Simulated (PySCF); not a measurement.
The cost of calculations on C5H6FNS

C5H6FNS (SMILES CC(C#N)SC=CF) has 14 atoms, and is taken here as neutral and with spin multiplicity 1. A TDDFT calculation at the PBE0/def2-SVPD level (218 basis functions) needed 35 s in PySCF, on 1 thread of an Arm Neoverse V2. Every run below took under a minute.

Neighbour distances include: C–S 1.74 to 1.85 Å, C–F 1.35 Å, C–N 1.14 Å, C–C 1.32 to 1.52 Å. TDDFT calculations with polarisability, run with PySCF 2.14.0 (with in-house routines). Settings: def2-SVPD (218 functions); density fitting. Each one ran with 1 thread of an Arm Neoverse V2.

Method  Lowest singlet excitation (eV)  HOMO–LUMO gap (eV)  Wall time  Notes
KT3     4.19                            4.00                31 s       1 singlet
PBE0    4.78                            6.07                35 s       6 singlets and 2 triplets; also fields on a grid

No ratio is drawn from the two times, since the runs differ in settings.

Times are wall-clock times, each measured once on a shared host, where other jobs can slow it. The results hold for the settings shown, and need not be converged.
